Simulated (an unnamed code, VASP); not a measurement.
# What r²SCAN cost for Cu18

The system is an interface cell of composition Cu18. A relaxation of the atoms and part of the cell at the r²SCAN+rVV10 level (18 atoms, 12×8×6 k mesh) finished in 4.2 min in the unnamed code, on 8 threads of an AMD EPYC 9R45 (Zen 5).

Starting cell: 18 atoms, edges of 3.564, 5.635 and 10.751 Å, angles of 90°. Relaxation of the atoms and part of the cell, run with the unnamed code. Further output: fields on a grid. Settings: plane waves to 500 eV with PAW (an earlier set); a 12×8×6 k mesh; no spin polarisation. r²SCAN+rVV10 took 4.2 min on 8 threads of an AMD EPYC 9R45 (Zen 5). Result: no gap.

Another structure of this composition: 18 atoms, edges of 3.629, 5.738 and 10.980 Å, angles of 90°. Single point with forces, stress and fields on a grid, computed with VASP 6.6.1. Settings: plane waves to 520 eV with PAW (Cu); a 10×6×6 k mesh; no spin polarisation; PBE-D3(BJ). Result: no gap, largest force 0.007 eV/Å.

The r²SCAN+rVV10 run was launched with `dft run input.yaml --threads 8 --pin off --max-ram 22528MiB --backend cpu --events-out ev --progress --plain --runs-dir out`.

Times are wall-clock times, each measured once on a shared host, where other jobs can slow it. The unnamed code was a development build of December 2026, and later builds may differ in speed. The results hold for the settings shown, and need not be converged.
